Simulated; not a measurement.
# The cost of calculations on GeSi2H6

GeSi2H6 (SMILES [SiH3][Ge][SiH3]) has 9 atoms, and is taken here as neutral and with spin multiplicity 3, which need not be its ground state. A run at the r²SCAN-D4/def2-SVP level (98 basis functions) finished in 2.5 s, on 2 threads of an Intel Xeon at 2.7 GHz.

Neighbour distances: Ge–Si 2.36 Å, Si–H 1.46 to 1.47 Å. Single points, run with an electronic-structure code. Settings: unrestricted. Each one ran with 2 threads of an Intel Xeon at 2.7 GHz.
- r²SCAN-D4 (def2-SVP, 98 functions; no search from other starts): 2.5 s; energy −2659.02328 hartree
- HF (STO-3G, 42 functions): 0.41 s; energy −2626.41314 hartree

No cost ratio is given, since the runs differ in settings.

The r²SCAN-D4/def2-SVP run was launched with `dft run input.yaml --threads 2 --pin off --max-ram 4350MiB --events-out events.jsonl --progress --plain --runs-dir runs`.

Times are wall-clock times, each measured once on a shared host, where other jobs can slow it. The program was a development build of December 2026, and later builds may differ in speed. Unless noted, its times include a search for a lower state from other starts. The results hold for the settings shown, and need not be converged.
